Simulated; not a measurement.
# What PBE and CCSD(T) cost for MgSiH2Cl

MgSiH2Cl (SMILES [SiH2-][Mg][Cl]) has 5 atoms, and is taken here with a charge of −1 and with spin multiplicity 1. A run at the CCSD(T)/def2-TZVPPD level (168 basis functions) took 24 s, on 2 threads of an AMD EPYC 7B13 (Zen 3).

Neighbour distances: Mg–Cl 2.30 Å, Mg–Si 2.55 Å, Si–H 1.55 Å. Single points, computed with an electronic-structure code. Settings: def2-TZVPPD (168 functions). Each run used 2 threads of an AMD EPYC 7B13 (Zen 3).

| Method | Energy (hartree) | Correlation energy (hartree) | HOMO–LUMO gap (eV) | Wall time | Notes |
| --- | --- | --- | --- | --- | --- |
| PBE-D4 | −950.63647 | – | – | 1.5 s |  |
| r²SCAN-D4 | −951.00876 | – | – | 3.1 s |  |
| B3LYP-D4 | −951.16261 | – | – | 2.5 s |  |
| PBE0-D4 | −950.71689 | – | 3.67 | 2.4 s |  |
| ωB97M-V | −951.03162 | – | – | 6.5 s |  |
| CCSD(T) | −949.89615 | −0.59879 | – | 24 s | 11 frozen orbitals |

On like hardware and at like settings, r²SCAN-D4 took about 2.1 times as long as PBE-D4, ωB97M-V about 4.3 times and CCSD(T) about 16 times.

The CCSD(T) run was launched with `dft run in.yaml --threads 2 --pin off --events-out ev --progress --plain --max-ram 4352MiB`.

Times are wall-clock times, each measured once on a shared host, where other jobs can slow it. The program was a development build of December 2026, and later builds may differ in speed. Unless noted, its times include a search for a lower state from other starts. Results belong to these settings; their convergence is not shown here.
